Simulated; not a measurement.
# C2H9OPSi: results and run times by method

C2H9OPSi (SMILES C[SiH](C)OP) has 14 atoms, and is taken here as neutral and with spin multiplicity 1. A run at the CCSD(T)/def2-TZVPP level (303 basis functions) finished in 9.3 min, on 4 threads of an AMD EPYC 9R14 (Zen 4). Every run below took under ten minutes.

Neighbour distances include: P–O 1.64 Å, Si–O 1.66 Å, Si–C 1.86 Å, P–H 1.43 Å. Single points, run with an electronic-structure code. Each one ran with 4 threads of an AMD EPYC 9R14 (Zen 4).

| Method | Basis | Energy (hartree) | Correlation energy (hartree) | HOMO–LUMO gap (eV) | Dipole (D) | Wall time | Notes |
| --- | --- | --- | --- | --- | --- | --- | --- |
| PBE-D4 | def2-TZVPP (303 functions) | −787.34989 | – | 4.76 | 1.01 | 8.5 s | also forces |
| r²SCAN-D4 | def2-TZVPP (303 functions) | −787.71622 | – | 5.33 | 1.02 | 11 s | also forces |
| B3LYP-D4 | def2-TZVPP (303 functions) | −787.92348 | – | 6.53 | 0.88 | 21 s | also forces |
| PBE0-D4 | def2-TZVPP (303 functions) | −787.42775 | – | 6.94 | – | 15 s |  |
| ωB97X-V | def2-TZVPP (303 functions) | −787.70927 | – | 11.43 | – | 20 s |  |
| B2PLYP | def2-TZVPP (303 functions) | −787.48167 | – | – | – | 23 s | 13 frozen orbitals |
| MP2 | def2-QZVPP (581 functions) | −786.63773 | −0.93285 | – | – | 98 s | 13 frozen orbitals |
| CCSD(T) | def2-TZVPP (303 functions) | −786.64351 | −0.96615 | – | – | 9.3 min | 13 frozen orbitals |

With matching settings and hardware, B2PLYP/def2-TZVPP took about 1.6 times as long as PBE0-D4/def2-TZVPP, and CCSD(T)/def2-TZVPP about 38 times. No ratio to PBE0-D4/def2-TZVPP is drawn for MP2/def2-QZVPP, since the runs differ in settings.

The CCSD(T)/def2-TZVPP run was launched with `dft run in.yaml --threads 4 --pin off --events-out ev --progress --plain --max-ram 10444MiB`.

Times are wall-clock times, each measured once on a host shared with other jobs, which makes it rough. The times of the program are those of a development build of December 2026. Unless noted, its times include a search for a lower state from other starts. The results hold for the settings shown, and need not be converged.
